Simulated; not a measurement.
# Timings for CHF3W: PBE, PBE0 and more

CHF3W has 6 atoms, and is taken here with a charge of −1 and with spin multiplicity 2. A run at the PBE0-D4/def2-TZVPD level (209 basis functions) took 7.0 s, on 4 threads of an Intel Xeon Platinum 8581C (Emerald Rapids), building on an earlier run. Every run below took under a minute.

Neighbour distances: W–F 1.87 Å, W–C 1.74 Å, C–H 1.09 Å. Single points, computed with an electronic-structure code. Settings: def2-TZVPD (209 functions); unrestricted; no search from other starts; core potential; started from an earlier run. Each one ran with 4 threads of an Intel Xeon Platinum 8581C (Emerald Rapids).
- PBE-D4: 5.5 s; energy −405.32586 hartree
- r²SCAN-D4: 20 s; energy −405.49760 hartree
- PBE0-D4: 7.0 s; energy −405.25570 hartree

No ratio to PBE-D4 is drawn for r²SCAN-D4 or PBE0-D4, because of a start from an earlier run. The highest filled level lies above zero in at least one run, where the extra charge is then held only by the finite basis.

The PBE0-D4 run was launched with `dft run in.yaml --threads 4 --pin off --events-out ev --progress --plain --max-ram 3916MiB`.

Each time is the wall time of a single run on a host shared with other jobs, which makes it rough. The times of the program are those of a development build of December 2026. Results belong to these settings; their convergence is not shown here.
